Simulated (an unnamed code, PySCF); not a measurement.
# C5H6F2OSi at 3 levels of theory: results, times and hardware

C5H6F2OSi (SMILES FCC1=C[SiH](F)C=CO1) has 15 atoms, and is taken here as neutral and with spin multiplicity 1. An NMR calculation at the PBE0/pcSseg-1 level (190 basis functions) finished in PySCF.

Neighbour distances include: Si–F 1.62 Å, Si–C 1.86 Å, C–F 1.37 Å, C–O 1.35 to 1.36 Å. Single points, computed with the unnamed code. Hardware for each run: 4 threads of an Arm Neoverse V1.
- r²SCAN-D4 (def2-SVP, 160 functions; no search from other starts): 2.7 s; energy −757.86938 hartree
- HF (STO-3G, 55 functions): 0.26 s; energy −746.03191 hartree

No cost ratio is given, since the runs differ in settings.

Neighbour distances include: Si–F 1.62 Å, Si–C 1.86 Å, C–F 1.37 Å, C–O 1.35 to 1.36 Å. NMR calculation with field gradients, computed with PySCF 2.14.0 (with in-house routines). Settings: pcSseg-1 (190 functions); density fitting. Result: mean C shielding 61.8 ppm, mean H shielding 25.85 ppm, HOMO–LUMO gap 6.85 eV.

The r²SCAN-D4/def2-SVP run was launched with `dft run input.yaml --threads 4 --pin off --max-ram 7830MiB --events-out events.jsonl --progress --plain --runs-dir runs`.

Each time is the wall time of a single run on a host shared with other jobs, which makes it rough. The unnamed code was a development build of December 2026, and later builds may differ in speed. Unless noted, its times include a search for a lower state from other starts. The results hold for the settings shown, and need not be converged.
